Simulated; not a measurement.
# CH7FO2Si2: results and run times by method

CH7FO2Si2 (SMILES C[SiH](O)[SiH](O)F) has 13 atoms, and is taken here as neutral and with spin multiplicity 1. A run at the CCSD(T)/def2-TZVPP level (306 basis functions) needed 4.8 s, on one NVIDIA H100 GPU and 2 threads of an AMD EPYC 7R13 (Zen 3). Every run below took under ten seconds.

Neighbour distances include: Si–Si 2.35 Å, Si–F 1.60 Å, Si–O 1.64 to 1.66 Å, Si–C 1.87 Å. Single points, run with an electronic-structure code. Each run used one NVIDIA H100 GPU and 2 threads of an AMD EPYC 7R13 (Zen 3).

| Method | Basis | Energy (hartree) | Correlation energy (hartree) | HOMO–LUMO gap (eV) | Dipole (D) | Wall time | Notes |
| --- | --- | --- | --- | --- | --- | --- | --- |
| PBE-D4 | def2-TZVPP (306 functions) | −871.31224 | – | 5.32 | 1.85 | 2.0 s | also forces |
| r²SCAN-D4 | def2-TZVPP (306 functions) | −871.73236 | – | 5.96 | 1.88 | 2.4 s | also forces |
| B3LYP-D4 | def2-TZVPP (306 functions) | −871.98480 | – | 7.02 | 1.89 | 2.2 s | also forces |
| PBE0-D4 | def2-TZVPP (306 functions) | −871.37789 | – | 7.43 | – | 1.8 s |  |
| ωB97X-V | def2-TZVPP (306 functions) | −871.73360 | – | 11.75 | – | 2.5 s |  |
| B2PLYP | def2-TZVPP (306 functions) | −871.49499 | – | – | – | 2.6 s | 14 frozen orbitals |
| MP2 | def2-QZVPP (578 functions) | −870.58444 | −1.24114 | – | – | 3.3 s | 14 frozen orbitals |
| CCSD(T) | def2-TZVPP (306 functions) | −870.53906 | −1.22853 | – | – | 4.8 s | 14 frozen orbitals |

No ratio to PBE-D4/def2-TZVPP is drawn for the higher levels, because of different settings or a GPU on a shared host.

The CCSD(T)/def2-TZVPP run was launched with `dft run in.yaml --threads 2 --pin off --events-out ev --progress --plain --max-ram 22528MiB --backend cuda --devices 0, --max-vram 18GiB`.

Times are wall-clock times, each measured once on a host shared with other jobs, which makes it rough. Other jobs may have used the GPU too. The program was a development build of December 2026, and later builds may differ in speed. Unless noted, its times include a search for a lower state from other starts. Results belong to these settings; their convergence is not shown here.
